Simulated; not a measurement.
# Ti4Sn3C at 2 levels of theory: results, times and hardware

The system is a crystal of composition Ti4Sn3C. A relaxation of cell and atoms at the r²SCAN level (8 atoms, 8×8×8 k mesh) needed 3.3 min, on 1 thread of an AMD EPYC 7R43 (Zen 3). Every run below took under five minutes.

Starting cell: 8 atoms, space group Pm-3m, edges of 5.269 Å, angles of 90°, 18.28 Å³ per atom. Relaxation of cell and atoms, run with an electronic-structure code. Further output: fields on a grid. Settings: plane waves to 500 eV with PAW; an 8×8×8 k mesh; no spin polarisation. r²SCAN took 3.3 min on 1 thread of an AMD EPYC 7R43 (Zen 3). Result: relaxed volume 19.16 Å³/atom, no gap.

Starting cell: 8 atoms, space group Pm-3m, edges of 5.213 Å, angles of 90°, 17.71 Å³ per atom. Relaxation of cell and atoms, run with an electronic-structure code. Settings: plane waves to 420 eV with PAW; an 8×8×8 k mesh; no spin polarisation. PBEsol took 90 s on 1 thread of an AMD EPYC 7R43 (Zen 3). Result: relaxed volume 18.58 Å³/atom, no gap.

The r²SCAN run was launched with `dft run input.yaml --threads 1 --pin off --max-ram 2560MiB --backend cpu --events-out ev --progress --plain --runs-dir out`.

Times are wall-clock times, each measured once on a host shared with other jobs, which makes it rough. The program was a development build of December 2026, and later builds may differ in speed. The results hold for the settings shown, and need not be converged.
